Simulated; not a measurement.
# CH3BeFO at 2 levels of theory: results, times and hardware

CH3BeFO (SMILES C[O][Be][F]) has 7 atoms, and is taken here as neutral and with spin multiplicity 3, which need not be its ground state. A run at the PBE0/def2-TZVPD level (166 basis functions) needed 92 s, on 1 thread of an Arm Neoverse V2. Every run below took under five minutes.

Neighbour distances: C–O 1.39 Å, Be–F 1.39 Å, Be–O 1.39 Å, C–H 1.10 Å. Single point, computed with an electronic-structure code. Settings: def2-TZVPD (166 functions); unrestricted. PBE0 took 92 s on 1 thread of an Arm Neoverse V2. Result: energy −229.44558 hartree.

Another geometry was used too. Neighbour distances: C–O 1.38 Å, Be–F 1.39 Å, Be–O 1.39 Å, C–H 1.11 Å. Single point, computed with an electronic-structure code. Settings: def2-SVP (66 functions); unrestricted; no search from other starts. r²SCAN-D4 took 11 s on 1 thread of an Arm Neoverse V2. Result: energy −229.29674 hartree.

The PBE0/def2-TZVPD run was launched with `dft run input.yaml --threads 1 --pin off --max-ram 2610MiB --events-out events.jsonl --progress --plain --runs-dir runs`.

Each time is the wall time of a single run on a shared host, where other jobs can slow it. The program was a development build of December 2026, and later builds may differ in speed. Unless noted, its times include a search for a lower state from other starts. The results hold for the settings shown, and need not be converged.
